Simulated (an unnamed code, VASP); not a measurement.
# Au2TlCl3: results and run times by method

The system is a crystal of composition Au2TlCl3. A relaxation of cell and atoms at the r²SCAN+rVV10 level (6 atoms, 8×8×8 k mesh) needed 2.2 min in the unnamed code, on 2 threads of an AMD EPYC 7R13 (Zen 3).

Starting cell: 6 atoms, space group Immm, edges of 6.828 Å, angles of 146.1°, 124.5° and 66.6°, 24.06 Å³ per atom. Relaxation of cell and atoms, run with the unnamed code. Settings: plane waves to 500 eV with PAW; an 8×8×8 k mesh; no spin polarisation. r²SCAN+rVV10 took 2.2 min on 2 threads of an AMD EPYC 7R13 (Zen 3). Result: relaxed volume 24.35 Å³/atom, gap 0.67 eV.

The cell is the same as at the start above. Single point with forces and stress, run with VASP 6.6.1. Settings: plane waves to 500 eV with PAW (Au, Cl, Tl_d); a 6×6×6 k mesh; no spin polarisation; PBEsol. Result: gap 0.29 eV, pressure −0.1 GPa.

The r²SCAN+rVV10 run was launched with `dft run input.yaml --threads 2 --pin off --max-ram 18432MiB --backend cpu --events-out ev --progress --plain --runs-dir out`.

Times are wall-clock times, each measured once on a shared host, where other jobs can slow it. The times of the unnamed code are those of a development build of December 2026. Gaps are read on the k mesh, which can miss the band edges. The results hold for the settings shown, and need not be converged.
